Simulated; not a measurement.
# Sr3Ca13F32: results and run times by method

The system is a periodic cell of composition Sr3Ca13F32. A run at the HSE06 level (96 atoms, 1×1×1 shifted k mesh) took 30 s, on one NVIDIA GB200 GPU and 8 threads of an Arm Neoverse V2. Every run below took under a minute.

Cell: 96 atoms, space group P1, edges of 10.972 Å, angles of 90°, 13.76 Å³ per atom. Single point with forces, populations and analysis of states, computed with an electronic-structure code. Settings: plane waves to 420 eV with PAW; a 1×1×1 shifted k mesh; no spin polarisation; symmetry off. HSE06 took 30 s on one NVIDIA GB200 GPU and 8 threads of an Arm Neoverse V2. Result: gap 9.87 eV, largest force 0.008 eV/Å.

Starting cell: 96 atoms, space group P1, edges of 10.971 Å, angles of 90°, 13.76 Å³ per atom. Relaxation of the atoms and part of the cell, computed with an electronic-structure code. Further output: populations. Settings: plane waves to 420 eV with PAW; a 1×1×1 shifted k mesh; no spin polarisation; symmetry off. PBEsol took 5.4 s on one NVIDIA GB200 GPU and 8 threads of an Arm Neoverse V2. Result: relaxed volume 13.76 Å³/atom, gap 7.61 eV.

The HSE06 run was launched with `dft run in.yaml --threads 8 --pin off --max-ram 118750MiB --runs-dir r --events-out ev --progress --plain --backend cuda --devices 0, --max-vram 170GiB`.

Each time is the wall time of a single run on a host shared with other jobs, which makes it rough. Other jobs may have used the GPU too. The times of the program are those of a development build of December 2026. Gaps are read on the k mesh, which can miss the band edges. The results hold for the settings shown, and need not be converged.
